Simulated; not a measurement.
The cost of calculations on C12H10F2Hf

C12H10F2Hf has 25 atoms, and is taken here as neutral and with spin multiplicity 3, which need not be its ground state. A run at the MP2/def2-SVP level (278 basis functions) finished in 31 s, on 4 threads of an Arm Neoverse V2, building on an earlier run. Every run below took under a minute.

Neighbour distances: Hf–C 2.44 to 2.52 Å, C–F 1.34 Å, C–C 1.41 to 1.44 Å, C–H 1.09 Å. Single points, run with an electronic-structure code. Settings: def2-SVP (278 functions); unrestricted; no search from other starts; core potential; started from an earlier run. Each one ran with 4 threads of an Arm Neoverse V2.

Method     Energy (hartree)  Correlation energy (hartree)  Wall time  Notes
PBE-D4     −709.75022        –                             14 s
r²SCAN-D4  −710.15184        –                             31 s
PBE0-D4    −709.74979        –                             22 s
MP2        −708.18111        −2.20245                      31 s       14 frozen orbitals

No ratio to PBE-D4 is drawn for r²SCAN-D4, PBE0-D4 or MP2, because of a start from an earlier run. ⟨S²⟩ of the unrestricted determinant reaches 2.79, against 2.00 for a pure spin state.

The MP2 run was launched with:
    dft run in.yaml --threads 4 --pin off --events-out ev --progress --plain --max-ram 6963MiB

Times are wall-clock times, each measured once on a host shared with other jobs, which makes it rough. The program was a development build of December 2026, and later builds may differ in speed. Results belong to these settings; their convergence is not shown here.
